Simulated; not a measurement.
CH4Al2Si at 2 levels of theory: results, times and hardware

CH4Al2Si has 8 atoms, and is taken here as neutral and with spin multiplicity 1. A run at the r²SCAN-D4/def2-SVP level (88 basis functions) needed 1.3 s, on 1 thread of an Intel Xeon 6975P-C (Granite Rapids). Every run below took under ten seconds.

Neighbour distances include: Al–Si 2.47 Å, Al–Al 2.67 Å, Si–C 1.79 Å, Al–C 1.96 Å. Single points, run with an electronic-structure code. Hardware for each run: 1 thread of an Intel Xeon 6975P-C (Granite Rapids).

Method     Basis                    Energy (hartree)  HOMO–LUMO gap (eV)  Wall time  Notes
r²SCAN-D4  def2-SVP (88 functions)  −814.35974        1.59                1.3 s      no search from other starts
HF         STO-3G (36 functions)    −803.14509        –                   0.18 s

No ratio is drawn from the two times, since the runs differ in settings.

The r²SCAN-D4/def2-SVP run was launched with:
    dft run input.yaml --threads 1 --pin off --max-ram 2610MiB --events-out events.jsonl --progress --plain --runs-dir runs

Each time is the wall time of a single run on a host shared with other jobs, which makes it rough. The times of the program are those of a development build of December 2026. Unless noted, its times include a search for a lower state from other starts. Results belong to these settings; their convergence is not shown here.
